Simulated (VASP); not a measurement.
# What PBE and HSE06 cost for GeCl

The system is a crystal of composition GeCl. A run at the HSE06 level (2 atoms, 3×3×4 k mesh) finished in 5.6 min in VASP, with 1 MPI rank on an Intel Xeon Platinum 8488C (Sapphire Rapids). Every run below took under ten minutes.

Cell: 2 atoms, space group I4mm, edges of 3.793, 3.793 and 4.014 Å, angles of 61.8°, 61.8° and 90°, 21.48 Å³ per atom. Single points with forces and stress, computed with VASP 6.6.1. Settings: no spin polarisation.

| Method | Basis | k mesh | Gap (eV) | Pressure (GPa) | Largest force (eV/Å) | Wall time | Hardware | Notes |
| --- | --- | --- | --- | --- | --- | --- | --- | --- |
| PBE | PAW (Cl, Ge_d), 500 eV | 11×11×11 | none | 10.3 | 0.734 | 51 s | 1 MPI rank, AMD EPYC (Zen 5) | also fields on a grid |
| HSE06 | PAW (Cl, Ge_d), 410 eV | 3×3×4 | none | 9.5 | 0.647 | 5.6 min | 1 MPI rank, Intel Xeon Platinum 8488C (Sapphire Rapids) | symmetry off |

No ratio is drawn from the two times, since the runs differ in hardware and settings. The forces show that the atoms are well away from equilibrium. The time of HSE06 includes a first step with PBE, which took 6.3 s.

Each step of the HSE06 run was launched with `mpirun -np 1 vasp_std > vasp.out`.

Each time is the wall time of a single run on a shared host, where other jobs can slow it. The 3×3×4 mesh is coarse, and a denser one would cost more. The results hold for the settings shown, and need not be converged.
